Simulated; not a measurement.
# Al36N36: results and run times by method

The system is a slab of composition Al36N36. A run at the HSE06-D3(BJ) level (72 atoms, 1×1×1 k mesh) finished in 65 s, on 8 threads of an Arm Neoverse V2. Every run below took under five minutes.

Cell: 72 atoms, edges of 9.336, 9.964 and 21.788 Å, angles of 90°. Single points, run with an electronic-structure code. Settings: a 1×1×1 k mesh; no spin polarisation.

| Method | Basis | Gap (eV) | Largest force (eV/Å) | Wall time | Hardware | Notes |
| --- | --- | --- | --- | --- | --- | --- |
| PBE | PAW, 420 eV | 1.52 | 2.504 | 4.7 s | 1 × NVIDIA H100 + 4 threads, AMD EPYC 7R13 (Zen 3) | also forces |
| PBEsol | PAW, 420 eV | 1.52 | 2.619 | 11 s | 1 × NVIDIA H100 + 4 threads, AMD EPYC 7R13 (Zen 3) | also forces |
| r²SCAN | PAW, 500 eV | 1.89 | 2.897 | 8.2 s | 1 × NVIDIA H100 + 4 threads, AMD EPYC 7R13 (Zen 3) | also forces |
| HSE06-D3(BJ) | PAW, 420 eV | 2.60 | – | 65 s | 8 threads, Arm Neoverse V2 |  |
| HSE06-D3(BJ) | PAW, 420 eV | 2.60 | – | 15 s | 1 × NVIDIA H100 + 4 threads, AMD EPYC 7R13 (Zen 3) |  |

No ratio to PBE is drawn for r²SCAN, HSE06-D3(BJ) (CPU) or HSE06-D3(BJ) (GPU), since the runs differ in hardware or settings. From PBE to HSE06-D3(BJ) (CPU) the gap goes from 1.52 to 2.60 eV. The forces show that the atoms are well away from equilibrium.

The HSE06-D3(BJ) (CPU) run was launched with `dft run input.yaml --threads 8 --pin off --max-ram 15360MiB --backend cpu --events-out ev --progress --plain --runs-dir out`.

Times are wall-clock times, each measured once on a shared host, where other jobs can slow it. Other jobs may have used the GPU too. The times of the program are those of a development build of December 2026. Gaps lie between the cell's highest filled and lowest empty level on the k mesh. Results belong to these settings; their convergence is not shown here.
